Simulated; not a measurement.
# The cost of calculations on C5H10O3

C5H10O3 has 18 atoms, and is taken here with a charge of +1 and with spin multiplicity 2. A run at the CCSD(T)/def2-TZVPP level (388 basis functions) took 5.7 min, on one NVIDIA H100 GPU and 2 threads of an AMD EPYC 7R13 (Zen 3).

Neighbour distances: C–O 1.39 to 1.41 Å, C–C 1.51 Å, C–H 1.09 to 1.10 Å. Single points, computed with an electronic-structure code. Settings: unrestricted. Each one ran with one NVIDIA H100 GPU and 2 threads of an AMD EPYC 7R13 (Zen 3).

| Method | Basis | Energy (hartree) | Correlation energy (hartree) | Wall time | Notes |
| --- | --- | --- | --- | --- | --- |
| PBE-D4 | def2-TZVPP (388 functions) | −421.54718 | – | 6.0 s |  |
| r²SCAN-D4 | def2-TZVPP (388 functions) | −421.80299 | – | 7.0 s |  |
| B3LYP-D4 | def2-TZVPP (388 functions) | −422.04494 | – | 6.0 s |  |
| PBE0-D4 | def2-TZVPP (388 functions) | −421.55293 | – | 5.5 s |  |
| ωB97M-V | def2-TZVPP (388 functions) | −421.84334 | – | 12 s |  |
| B2PLYP | def2-TZVPP (388 functions) | −421.67884 | – | 7.0 s | 8 frozen orbitals |
| MP2 | def2-QZVPP (756 functions) | −421.17819 | −1.60110 | 17 s | 8 frozen orbitals |
| CCSD(T) | def2-TZVPP (388 functions) | −421.18888 | −1.63082 | 5.7 min | 8 frozen orbitals |

No ratio to PBE-D4/def2-TZVPP is drawn for the higher levels, because of different settings or searches for a lower state.

The CCSD(T)/def2-TZVPP run was launched with `dft run in.yaml --threads 2 --pin off --events-out ev --progress --plain --max-ram 22528MiB --backend cuda --devices 0, --max-vram 18GiB`.

Each time is the wall time of a single run on a shared host, where other jobs can slow it. Other jobs may have used the GPU too. The times of the program are those of a development build of December 2026. Unless noted, its times include a search for a lower state from other starts. The results hold for the settings shown, and need not be converged.
